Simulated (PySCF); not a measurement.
# C4H7BrO: results and run times by method

C4H7BrO (SMILES OCC=CCBr) has 13 atoms, and is taken here as neutral and with spin multiplicity 1. A run at the B3LYP/def2-TZVP level (245 basis functions) took 18 s in PySCF, on 1 thread of an Arm Neoverse V1. Every run below took under a minute.

Neighbour distances include: C–Br 1.98 Å, C–O 1.40 Å, C–C 1.33 to 1.50 Å, O–H 0.97 Å. Single points, run with PySCF 2.14.0 (with in-house routines). Settings: density fitting. Each run used 1 thread of an Arm Neoverse V1.
- BLYP (6-311G**, 176 functions): 21 s; energy −2805.94673 hartree, HOMO–LUMO gap 4.29 eV, dipole 2.18 D
- B3LYP (def2-TZVP, 245 functions): 18 s; energy −2806.11235 hartree, HOMO–LUMO gap 6.01 eV, dipole 2.23 D

No ratio is drawn from the two times, since the runs differ in settings.

Times are wall-clock times, each measured once on a shared host, where other jobs can slow it. The results hold for the settings shown, and need not be converged.
